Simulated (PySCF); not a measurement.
# C5H12AsN at 2 levels of theory: results, times and hardware

C5H12AsN (SMILES NCC1CCC[AsH]1) has 19 atoms, and is taken here as neutral and with spin multiplicity 1. An NMR calculation at the PBE0/pcSseg-1 level (203 basis functions) needed 55 s in PySCF, on 1 thread of an Arm Neoverse N1. Every run below took under five minutes.

Neighbour distances include: C–As 1.98 to 2.01 Å, C–N 1.45 Å, C–C 1.52 to 1.54 Å, As–H 1.54 Å. NMR calculations, run with PySCF 2.14.0 (with in-house routines). Settings: pcSseg-1 (203 functions); density fitting. Hardware for each run: 1 thread of an Arm Neoverse N1.

| Method | Mean C shielding (ppm) | Mean H shielding (ppm) | HOMO–LUMO gap (eV) | Wall time | Notes |
| --- | --- | --- | --- | --- | --- |
| CAM-B3LYP | 144.8 | 29.58 | 9.61 | 76 s |  |
| PBE0 | 146.6 | 29.38 | 7.38 | 55 s | continuum solvent, chloroform |

No cost ratio is given, since the runs differ in settings.

Times are wall-clock times, each measured once on a shared host, where other jobs can slow it. Results belong to these settings; their convergence is not shown here.
